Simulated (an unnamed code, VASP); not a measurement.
# The cost of calculations on W17Se36

The system is a supercell of composition W17Se36 with a charge of −4 per cell. A run at the PBE0 level (53 atoms, 1×1×1 k mesh) needed 14 min in VASP, on one NVIDIA H100 GPU and 4 MPI ranks on an AMD EPYC 7R13 (Zen 3).

Cell: 53 atoms, edges of 9.750, 9.750 and 12.826 Å, angles of 90°, 90° and 120°, 19.92 Å³ per atom. Single points with forces and stress, run with VASP 6.6.1. Settings: plane waves to 400 eV with PAW (Se, W_sv); a 1×1×1 k mesh; no spin polarisation.
- PBE: 6.1 min with 1 MPI rank on an Intel Xeon; largest force 0.059 eV/Å
- PBE0 (PRECFOCK = Fast): 14 min on one NVIDIA H100 GPU and 4 MPI ranks on an AMD EPYC 7R13 (Zen 3); largest force 0.575 eV/Å

No cost ratio is given, since the runs differ in hardware and settings. The time of PBE0 includes a first step with PBE, which took 3.6 min. A busy host probably lengthened the run of PBE0.

Cell: 53 atoms, edges of 9.750, 9.750 and 12.826 Å, angles of 90°, 90° and 120°, 19.92 Å³ per atom. Its atoms' positions may differ from those above. Single points with forces, computed with the unnamed code. Settings: a 1×1×1 shifted k mesh; spin-polarised; total moment held. Each one ran with one NVIDIA H100 GPU and 2 threads of an AMD EPYC 7R13 (Zen 3).
- PBE (plane waves to 550 eV with PAW (an earlier set)): gap 0.13 eV, largest force 0.019 eV/Å, net moment 2.00 μB
- r²SCAN (plane waves to 500 eV with PAW (an earlier set)): gap 0.26 eV, largest force 0.408 eV/Å, net moment 2.00 μB

Each step of the PBE0 run was launched with `mpirun -np 4 vasp_gam > vasp.out`.

Times are wall-clock times, each measured once on a host shared with other jobs, which makes it rough. Other jobs may have used the GPU too. Gaps lie between the cell's highest filled and lowest empty level on the k mesh. The 1×1×1 mesh is coarse, and a denser one would cost more. Results belong to these settings; their convergence is not shown here.
